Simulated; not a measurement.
# NdOBr: results and run times by method

The system is a crystal of composition NdOBr. A run at the HSE06 level (6 atoms, 4×4×2 k mesh) took 38 min, on 1 thread of an Arm Neoverse V2.

Cell: 6 atoms, space group P4/nmm, edges of 4.001, 4.001 and 9.172 Å, angles of 90°, 24.47 Å³ per atom. Single points, run with an electronic-structure code. Settings: plane waves to 660 eV with PAW (another set); no spin polarisation. Each one ran with 1 thread of an Arm Neoverse V2.

| Method | k mesh | Gap (eV) | Pressure (GPa) | Largest force (eV/Å) | Wall time | Notes |
| --- | --- | --- | --- | --- | --- | --- |
| PBE | 6×6×4 | 4.64 | – | – | 20 s | started from an earlier run; also analysis of states |
| HSE06 | 4×4×2 | 5.90 | −1.3 | 0.246 | 38 min | also forces, stress, bands on a path, DOS, populations and fields on a grid |

No cost ratio is given, since the runs differ in settings.

The HSE06 run was launched with `dft run input.yaml --threads 1 --pin off --max-ram 2816MiB --backend cpu --events-out ev --progress --plain --runs-dir out`.

Each time is the wall time of a single run on a shared host, where other jobs can slow it. The times of the program are those of a development build of December 2026. Gaps are read on the k mesh, which can miss the band edges. The results hold for the settings shown, and need not be converged.
